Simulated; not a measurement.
# Ag7Se at 7 levels of theory: results, times and hardware

Ag7Se has 8 atoms, and is taken here with a charge of +1 and with spin multiplicity 1. A run at the RPA@PBE/def2-TZVP level (328 basis functions) finished in 65 s, on 4 threads of an Arm Neoverse V1, building on an earlier run. Every run below took under five minutes.

Neighbour distances: Ag–Ag 2.67 to 3.49 Å, Ag–Se 2.47 to 2.53 Å. Single points, computed with an electronic-structure code. Settings: no search from other starts. Hardware for each run: 4 threads of an Arm Neoverse V1.

| Method | Basis | Energy (hartree) | Correlation energy (hartree) | HOMO–LUMO gap (eV) | Wall time | Notes |
| --- | --- | --- | --- | --- | --- | --- |
| LDA | def2-TZVP (328 functions) | −3425.39889 | – | 1.34 | 7.5 s | core potential; started from an earlier run |
| PBE-D4 | STO-3G (207 functions) | −38410.80261 | – | – | 58 s | also forces |
| r²SCAN-D4 | def2-TZVP (328 functions) | −3430.90979 | – | 1.47 | 33 s | core potential; started from an earlier run |
| LC-ωPBE | def2-TZVP (328 functions) | −3430.31775 | – | 6.28 | 19 s | core potential; started from an earlier run |
| PBE0-D4 | def2-TZVP (328 functions) | −3430.24568 | – | 2.57 | 36 s | core potential; started from an earlier run |
| MP2 | def2-TZVP (328 functions) | −3426.37747 | −3.72398 | – | 42 s | 9 frozen orbitals; core potential; started from an earlier run |
| RPA@PBE | def2-TZVP (328 functions) | −3427.28524 | −4.82406 | – | 65 s | 9 frozen orbitals; core potential; started from an earlier run |

No ratio to PBE-D4/STO-3G is drawn for the higher levels, since the runs differ in settings.

The RPA@PBE/def2-TZVP run was launched with `dft run in.yaml --threads 4 --pin off --events-out ev --progress --plain --max-ram 4787MiB`.

Each time is the wall time of a single run on a host shared with other jobs, which makes it rough. The program was a development build of December 2026, and later builds may differ in speed. The results hold for the settings shown, and need not be converged.
